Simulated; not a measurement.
# How long does CCSD(T) take for SnNH?

SnNH (SMILES [NH]=[Sn]) has 3 atoms, and is taken here as neutral and with spin multiplicity 1. A run at the CCSD(T)/def2-TZVPP level (95 basis functions) took 4.5 s, on 1 thread of an Arm Neoverse V2. Every run below took under ten seconds.

Neighbour distances: Sn–N 1.84 Å, N–H 1.01 Å. Single points, run with an electronic-structure code. Settings: core potential. Each run used 1 thread of an Arm Neoverse V2.
- PBE0 (def2-TZVPD, 102 functions; also forces): 2.0 s; energy −269.58872 hartree, HOMO–LUMO gap 5.19 eV, dipole 1.82 D
- CCSD(T) (def2-TZVPP, 95 functions; 5 frozen orbitals): 4.5 s; energy −268.90638 hartree, correlation energy −0.54515 hartree

No cost ratio is given, since the runs differ in settings.

Another geometry was used too. Neighbour distances: Sn–N 1.82 Å, N–H 1.01 Å. Single point, run with an electronic-structure code. Settings: def2-SVP (45 functions); no search from other starts; core potential. r²SCAN-D4 took 0.89 s on 1 thread of an Arm Neoverse V2. Result: energy −269.61984 hartree.

The CCSD(T)/def2-TZVPP run was launched with `dft run input.yaml --threads 1 --pin off --max-ram 2610MiB --events-out events.jsonl --progress --plain --runs-dir runs`.

Each time is the wall time of a single run on a shared host, where other jobs can slow it. The times of the program are those of a development build of December 2026. Unless noted, its times include a search for a lower state from other starts. Results belong to these settings; their convergence is not shown here.
